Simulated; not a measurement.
# The cost of calculations on GaBGeSiH4

GaBGeSiH4 has 8 atoms, and is taken here as neutral and with spin multiplicity 1. A run at the r²SCAN-D4/def2-SVP level (116 basis functions) needed 1.3 s, on 2 threads of an Intel Xeon 6975P-C (Granite Rapids).

Neighbour distances include: Ga–Ge 2.58 Å, Ga–Si 2.54 Å, B–Ge 2.06 Å, B–Si 1.93 Å. Single points, run with an electronic-structure code. Each one ran with 2 threads of an Intel Xeon 6975P-C (Granite Rapids).

| Method | Basis | Energy (hartree) | HOMO–LUMO gap (eV) | Wall time | Notes |
| --- | --- | --- | --- | --- | --- |
| r²SCAN-D4 | def2-SVP (116 functions) | −4317.85514 | 2.65 | 1.3 s | no search from other starts |
| HF | STO-3G (54 functions) | −4264.77993 | – | 1.0 s |  |

No ratio is drawn from the two times, since the runs differ in settings.

The r²SCAN-D4/def2-SVP run was launched with `dft run input.yaml --threads 2 --pin off --max-ram 4350MiB --events-out events.jsonl --progress --plain --runs-dir runs`.

Times are wall-clock times, each measured once on a shared host, where other jobs can slow it. The program was a development build of December 2026, and later builds may differ in speed. Unless noted, its times include a search for a lower state from other starts. Results belong to these settings; their convergence is not shown here.
